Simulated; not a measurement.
# FeSi216: results and run times by method

The system is a supercell of composition FeSi216 with a charge of +1 per cell. A run at the HSE06 level (217 atoms, 1×1×1 shifted k mesh) finished in 18 min, on one NVIDIA GB300 GPU and 8 threads of an Arm Neoverse V2.

Cell: 217 atoms, edges of 16.298 Å, angles of 90°, 19.95 Å³ per atom. Single point with forces, populations and analysis of states, run with an electronic-structure code. Settings: plane waves to 420 eV with PAW; a 1×1×1 shifted k mesh; spin-polarised; symmetry off. HSE06 took 18 min on one NVIDIA GB300 GPU and 8 threads of an Arm Neoverse V2. Result: largest force 0.615 eV/Å.

At one k point in this cell, the results of HSE06 may be off. The forces show that the atoms are well away from equilibrium.

Another structure of this composition, at the start: 217 atoms, edges of 16.409 Å, angles of 90°, 20.36 Å³ per atom. Relaxation of the atoms, computed with an electronic-structure code. Settings: plane waves to 420 eV with PAW (an earlier set); a 1×1×1 k mesh; spin-polarised; total moment held. PBE took 28 s on one NVIDIA H100 GPU and 4 threads of an AMD EPYC 7R13 (Zen 3). Result: no gap, net moment 1.00 μB.

The HSE06 run was launched with `dft run in.yaml --threads 8 --pin off --max-ram 118750MiB --runs-dir r --events-out ev --progress --plain --backend cuda --devices 0,`.

Times are wall-clock times, each measured once on a host shared with other jobs, which makes it rough. Other jobs may have used the GPU too. The program was a development build of December 2026, and later builds may differ in speed. With spin, its times can include a search for a lower state. Some runs may not have reached the lowest state. Results belong to these settings; their convergence is not shown here.
